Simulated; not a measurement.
# Timings for SiNH4OCl3: PBE, CCSD(T) and more

SiNH4OCl3 has 10 atoms, and is taken here as neutral and with spin multiplicity 1. A run at the CCSD(T)/def2-TZVPP level (286 basis functions) finished in 2.6 min, on 8 threads of an Arm Neoverse V2.

Neighbour distances include: Si–Cl 2.08 to 2.13 Å, Si–O 1.65 Å, Si–N 2.04 Å, O–H 0.96 Å. The geometry need not be a minimum. Single points, computed with an electronic-structure code. Each run used 8 threads of an Arm Neoverse V2.

| Method | Basis | Energy (hartree) | Correlation energy (hartree) | HOMO–LUMO gap (eV) | Wall time | Notes |
| --- | --- | --- | --- | --- | --- | --- |
| BLYP-D4 | def2-TZVPP (286 functions) | −1802.78560 | – | – | 1.6 s |  |
| PBE-D4 | def2-TZVPP (286 functions) | −1801.96630 | – | – | 1.4 s |  |
| B97M-V | def2-TZVPP (286 functions) | −1802.35655 | – | – | 6.0 s |  |
| r²SCAN-D4 | def2-TZVPP (286 functions) | −1802.64162 | – | – | 2.9 s |  |
| HF | STO-3G (50 functions) | −1779.42782 | – | – | 0.15 s |  |
| B3LYP-D4 | def2-TZVPP (286 functions) | −1802.89461 | – | – | 2.2 s |  |
| PBE0-D4 | def2-TZVPP (286 functions) | −1802.10971 | – | 8.14 | 2.6 s |  |
| ωB97M-V | def2-TZVPP (286 functions) | −1802.69266 | – | – | 6.0 s |  |
| PBE-QIDH | def2-TZVPP (286 functions) | −1801.75615 | – | – | 3.8 s | 22 frozen orbitals |
| MP2 | def2-QZVPP (514 functions) | −1800.73286 | −1.27652 | – | 13 s | 22 frozen orbitals |
| RPA@PBE | def2-TZVPP (286 functions) | −1801.19180 | −1.86312 | – | 3.4 s | 22 frozen orbitals |
| CCSD(T) | def2-TZVPP (286 functions) | −1800.67753 | −1.27462 | – | 2.6 min | 22 frozen orbitals |

At the same numerical settings on the same kind of machine, PBE-QIDH/def2-TZVPP took about 2.7 times as long as PBE-D4/def2-TZVPP, RPA@PBE/def2-TZVPP about 2.4 times and CCSD(T)/def2-TZVPP about 110 times. No ratio to PBE-D4/def2-TZVPP is drawn for MP2/def2-QZVPP, since the runs differ in settings.

The CCSD(T)/def2-TZVPP run was launched with `dft run in.yaml --threads 8 --pin off --events-out ev --progress --plain --max-ram 19148MiB`.

Times are wall-clock times, each measured once on a host shared with other jobs, which makes it rough. The times of the program are those of a development build of December 2026. Unless noted, its times include a search for a lower state from other starts. The results hold for the settings shown, and need not be converged.
